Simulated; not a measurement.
# The cost of calculations on CH5OSi

CH5OSi has 8 atoms, and is taken here with a charge of −1 and with spin multiplicity 1. A run at the CCSD(T)/def2-TZVPPD level (210 basis functions) took 66 s, on 2 threads of an Arm Neoverse V2.

Neighbour distances: Si–C 1.94 Å, O–H 0.96 to 1.01 Å, C–H 1.10 to 1.11 Å. No bond of normal length joins CH3Si and H2O, which come within 2.47 Å. Single points, computed with an electronic-structure code. Settings: def2-TZVPPD (210 functions). Hardware for each run: 2 threads of an Arm Neoverse V2.
- PBE-D4: 3.1 s; energy −405.54122 hartree
- r²SCAN-D4: 5.5 s; energy −405.72322 hartree
- B3LYP-D4: 3.8 s; energy −405.85948 hartree
- PBE0-D4: 3.1 s; energy −405.56824 hartree, HOMO–LUMO gap 1.50 eV
- ωB97M-V: 22 s; energy −405.74481 hartree
- CCSD(T) (7 frozen orbitals): 66 s; energy −405.15942 hartree, correlation energy −0.62835 hartree

On like hardware and at like settings, r²SCAN-D4 took about 1.8 times as long as PBE-D4, ωB97M-V about 7.1 times and CCSD(T) about 21 times. The highest filled level lies above zero in at least one run, where the extra charge is then held only by the finite basis.

The CCSD(T) run was launched with `dft run in.yaml --threads 2 --pin off --events-out ev --progress --plain --max-ram 4352MiB`.

Times are wall-clock times, each measured once on a shared host, where other jobs can slow it. The program was a development build of December 2026, and later builds may differ in speed. Unless noted, its times include a search for a lower state from other starts. The results hold for the settings shown, and need not be converged.
